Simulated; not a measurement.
# What PBE and HSE06 cost for MgHf31O63

The system is a supercell of composition MgHf31O63 with a charge of +1 per cell. A run at the HSE06 level (95 atoms, 1×1×1 shifted k mesh) needed 5.1 min, on one NVIDIA H100 GPU and 4 threads of an AMD EPYC 7R13 (Zen 3).

Cell: 95 atoms, edges of 10.589, 11.438 and 10.203 Å, angles of 90°, 90° and 62.4°, 11.53 Å³ per atom. Single points with forces, run with an electronic-structure code. Settings: spin-polarised; total moment held. Hardware for each run: one NVIDIA H100 GPU and 4 threads of an AMD EPYC 7R13 (Zen 3).
- PBE (plane waves to 420 eV with PAW (an earlier set); 2×2×2 shifted mesh; started from an earlier run; also populations, field gradients and analysis of states): 41 s; no gap, largest force 0.098 eV/Å, net moment 1.00 μB
- r²SCAN (plane waves to 500 eV with PAW (an earlier set); 1×1×1 mesh): 6.5 s; gap 0.11 eV, largest force 0.167 eV/Å, net moment 1.00 μB

No ratio is drawn from the two times, since the runs differ in settings.

Another structure of this composition: 95 atoms, edges of 10.192, 10.353 and 10.541 Å, angles of 90°, 99.6° and 90°, 11.54 Å³ per atom. Single point with forces, populations, fields on a grid and analysis of states, run with an electronic-structure code. Settings: plane waves to 420 eV with PAW; a 1×1×1 shifted k mesh; spin-polarised; symmetry off. HSE06 took 5.1 min on one NVIDIA H100 GPU and 4 threads of an AMD EPYC 7R13 (Zen 3). Result: gap 0.25 eV, largest force 1.820 eV/Å, net moment 1.00 μB.

At one k point in this cell, the results of HSE06 may be off. The forces show that the atoms are well away from equilibrium.

The HSE06 run was launched with `dft run in.yaml --threads 4 --pin off --max-ram 42750MiB --runs-dir r --events-out ev --progress --plain --backend cuda --devices 0, --max-vram 37GiB`.

Each time is the wall time of a single run on a shared host, where other jobs can slow it. Other jobs may have used the GPU too. The program was a development build of December 2026, and later builds may differ in speed. With spin, its times can include a search for a lower state. Gaps lie between the cell's highest filled and lowest empty level on the k mesh. The results hold for the settings shown, and need not be converged.
